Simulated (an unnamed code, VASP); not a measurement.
# The cost of calculations on HfC

The system is a crystal of composition HfC.

Cell: 2 atoms, space group Pmm2, edges of 2.439, 4.695 and 2.562 Å, angles of 90°, 14.67 Å³ per atom. Single points with forces and stress, computed with the unnamed code.

| Method | Basis | k mesh | Gap (eV) | Pressure (GPa) | Largest force (eV/Å) | Wall time | Hardware | Notes |
| --- | --- | --- | --- | --- | --- | --- | --- | --- |
| PBE | all-electron LAPW | 7×4×6 | none | 12.5 | 0.119 | 61 s | 1 thread, Intel Xeon at 2.5 GHz (Skylake/Cascade Lake) | no spin polarisation |
| r²SCAN+SOC | fully relativistic PAW, 500 eV | 8×5×7 | none | 9.2 | 0.051 | 60 s | 2 threads, Intel Xeon at 2.7 GHz | noncollinear spin; also bands on a path and band characters |
| HF | PAW, 420 eV | 6×3×5 | none | 20.5 | 0.163 | 61 s | 1 × NVIDIA H100 + 2 threads, AMD EPYC 7R13 (Zen 3) | no spin polarisation |
| r²SCAN0 | PAW, 500 eV | 6×3×5 | none | 8.4 | 0.012 | 14 s | 1 × NVIDIA H100 + 2 threads, AMD EPYC 7R13 (Zen 3) | no spin polarisation |
| r²SCAN50 | PAW, 500 eV | 6×3×5 | none | 7.3 | 0.047 | 27 s | 1 × NVIDIA H100 + 2 threads, AMD EPYC 7R13 (Zen 3) | no spin polarisation |
| r²SCANh | PAW, 500 eV | 6×3×5 | none | 9.1 | 0.002 | 78 s | 1 × NVIDIA H100 + 2 threads, AMD EPYC 7R13 (Zen 3) | no spin polarisation |

No ratio to PBE is drawn for the higher levels, since the runs differ in hardware and settings.

The cell is the same as above. Single points with forces and stress, run with VASP 6.6.1. Settings: plane waves to 520 eV with PAW (C, Hf_pv); no spin polarisation.

| Method | k mesh | Gap (eV) | Pressure (GPa) | Largest force (eV/Å) |
| --- | --- | --- | --- | --- |
| PBE | 11×6×10 | none | 10.7 | 0.130 |
| HF | 6×3×5 | none | 13.4 | 0.226 |
| HSE06 | 6×3×5 | none | 7.8 | 0.012 |

The starting cell is the same as above. Relaxations of cell and atoms, run with the unnamed code. Settings: plane waves to 420 eV with PAW; no spin polarisation.

| Method | k mesh | Relaxed volume (Å³/atom) | Gap (eV) | Wall time | Hardware | Notes |
| --- | --- | --- | --- | --- | --- | --- |
| revPBE | 11×6×10 | 21.04 | none | 3.8 min | 2 threads, Intel Xeon at 2.7 GHz | also fields on a grid |
| PBEsol0 | 6×3×5 | 16.48 | none | 16 min | 2 threads, Intel Xeon Platinum 8259CL (Cascade Lake) |  |

No ratio is drawn from the two times, since the runs differ in hardware and settings.

Each step of the HSE06 run was launched with `mpirun -np 1 vasp_std > vasp.out`.

Each time is the wall time of a single run on a shared host, where other jobs can slow it. Other jobs may have used the GPU too. The times of the unnamed code are those of a development build of December 2026. With spin, its times can include a search for a lower state. The 6×3×5 mesh is coarse, and a denser one would cost more. The results hold for the settings shown, and need not be converged.
